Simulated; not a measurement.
# Timings for SrCa2WO6: PBE and r²SCAN

The system is a crystal of composition SrCa2WO6. A run at the r²SCAN level (10 atoms, 6×6×6 k mesh) took 9.4 s, on 2 threads of an Arm Neoverse V2. Every run below took under ten seconds.

Cell: 10 atoms, space group Fm-3m, edges of 5.959 Å, angles of 60°, 14.97 Å³ per atom. Single points with forces, stress and bands on a path, computed with an electronic-structure code. Settings: a 6×6×6 k mesh; no spin polarisation. Hardware for each run: 2 threads of an Arm Neoverse V2.
- PBE (plane waves to 420 eV with PAW): 4.7 s; gap 2.80 eV, pressure 3.3 GPa, largest force 0.367 eV/Å
- r²SCAN (plane waves to 500 eV with PAW): 9.4 s; gap 3.20 eV, pressure 0.0 GPa, largest force 0.000 eV/Å

No cost ratio is given, since the runs differ in settings.

The r²SCAN run was launched with `dft run input.yaml --threads 2 --pin off --max-ram 3686MiB --backend cpu --events-out ev --progress --plain --runs-dir out`.

Each time is the wall time of a single run on a shared host, where other jobs can slow it. The program was a development build of December 2026, and later builds may differ in speed. Gaps are read on the k mesh, which can miss the band edges. Results belong to these settings; their convergence is not shown here.
